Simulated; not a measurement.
# Timings for C4H9B: PBE, CCSD(T) and more

C4H9B has 14 atoms, and is taken here as neutral and with spin multiplicity 1. A run at the CCSD(T)/def2-TZVPP level (281 basis functions) took 3.8 min, on 4 threads of an Arm Neoverse V1. Every run below took under five minutes.

Neighbour distances: C–C 1.41 to 1.50 Å, B–C 1.73 to 1.76 Å, C–H 1.08 to 1.09 Å, B–H 1.19 Å. Single points, computed with an electronic-structure code. Each run used 4 threads of an Arm Neoverse V1.

| Method | Basis | Energy (hartree) | Correlation energy (hartree) | HOMO–LUMO gap (eV) | Dipole (D) | Wall time | Notes |
| --- | --- | --- | --- | --- | --- | --- | --- |
| PBE-D4 | def2-TZVPP (281 functions) | −182.46007 | – | 5.35 | 2.01 | 3.4 s | also forces |
| r²SCAN-D4 | def2-TZVPP (281 functions) | −182.60336 | – | 5.78 | 2.06 | 6.0 s | also forces |
| PBE0-D4 | def2-TZVPP (281 functions) | −182.49358 | – | 7.39 | – | 3.3 s |  |
| ωB97M-V | def2-TZVPP (281 functions) | −182.61139 | – | 11.49 | 2.15 | 14 s | also forces |
| ωB97X-V | def2-TZVPP (281 functions) | −182.66719 | – | 11.78 | – | 9.5 s |  |
| B2PLYP | def2-TZVPP (281 functions) | −182.53349 | – | – | – | 7.0 s | 5 frozen orbitals |
| MP2 | def2-QZVPP (555 functions) | −182.26743 | −0.85446 | – | – | 35 s | 5 frozen orbitals |
| CCSD(T) | def2-TZVPP (281 functions) | −182.29214 | −0.88774 | – | – | 3.8 min | 5 frozen orbitals |

With matching settings and hardware, r²SCAN-D4/def2-TZVPP took about 1.8 times as long as PBE-D4/def2-TZVPP, and ωB97M-V/def2-TZVPP about 4.0 times. No ratio to PBE-D4/def2-TZVPP is drawn for the other higher levels, since the runs differ in settings.

The CCSD(T)/def2-TZVPP run was launched with `dft run in.yaml --threads 4 --pin off --events-out ev --progress --plain --max-ram 10444MiB`.

Times are wall-clock times, each measured once on a shared host, where other jobs can slow it. The times of the program are those of a development build of December 2026. Unless noted, its times include a search for a lower state from other starts. The results hold for the settings shown, and need not be converged.
